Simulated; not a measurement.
# The cost of calculations on CH8BNO

CH8BNO has 12 atoms, and is taken here as neutral and with spin multiplicity 1. A geometry optimisation at the B3LYP/6-31G* level (76 basis functions) finished in 51 s, on 1 thread of an AMD EPYC 7R43 (Zen 3). Every run below took under a minute.

Neighbour distances at the start include: C–O 1.42 Å, B–O 1.38 Å, N–H 1.02 to 1.04 Å, C–H 1.10 Å. No bond of normal length joins CH5BO and NH3, which come within 2.22 Å. Geometry optimisation, run with an electronic-structure code. Settings: 6-31G* (76 functions). B3LYP took 51 s on 1 thread of an AMD EPYC 7R43 (Zen 3). Result: energy −197.77865 hartree, dipole 5.23 D.

Neighbour distances at the start include: C–O 1.43 Å, B–O 1.39 Å, N–H 1.03 to 1.05 Å, C–H 1.11 Å. No bond of normal length joins CH5BO and NH3, which come within 2.22 Å. Geometry optimisation, computed with an electronic-structure code. Settings: cc-pVDZ (96 functions). PBE-D4 took 25 s on 2 threads of an Arm Neoverse V1. Result: energy −197.52793 hartree, dipole 5.30 D.

The B3LYP/6-31G* run was launched with `dft run input.yaml --threads 1 --pin off --max-ram 2048MiB --backend cpu --events-out ev --progress --plain --runs-dir out`.

Each time is the wall time of a single run on a host shared with other jobs, which makes it rough. The times of the program are those of a development build of December 2026. Unless noted, its times include a search for a lower state from other starts. Results belong to these settings; their convergence is not shown here.
